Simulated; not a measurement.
# Timings for Au2Cl: PBE, RPA@PBE and more

Au2Cl has 3 atoms, and is taken here with a charge of +1 and with spin multiplicity 5, which need not be its ground state. A run at the RPA@PBE/def2-TZVP level (117 basis functions) finished in 11 s, on 2 threads of an Arm Neoverse V2, building on an earlier run. Every run below took under a minute.

Neighbour distances: Au–Au 2.82 Å, Au–Cl 2.48 Å. Single points, computed with an electronic-structure code. Settings: def2-TZVP (117 functions); unrestricted; no search from other starts; core potential; started from an earlier run. Hardware for each run: 2 threads of an Arm Neoverse V2.

| Method | Energy (hartree) | Correlation energy (hartree) | Wall time | Notes |
| --- | --- | --- | --- | --- |
| PBE-D4 | −731.14952 | – | 11 s |  |
| r²SCAN-D4 | −731.33221 | – | 36 s |  |
| HF | −728.69850 | – | 2.5 s |  |
| B3LYP-D4 | −731.34652 | – | 30 s |  |
| LC-ωPBE | −731.11943 | – | 14 s |  |
| r²SCANh-D4 | −731.27130 | – | 46 s |  |
| RPA@PBE | −729.98083 | −1.42901 | 11 s | 5 frozen orbitals |

No ratio to PBE-D4 is drawn for the higher levels, because of a start from an earlier run.

The RPA@PBE run was launched with `dft run in.yaml --threads 2 --pin off --events-out ev --progress --plain --max-ram 4352MiB`.

Each time is the wall time of a single run on a host shared with other jobs, which makes it rough. The program was a development build of December 2026, and later builds may differ in speed. The results hold for the settings shown, and need not be converged.
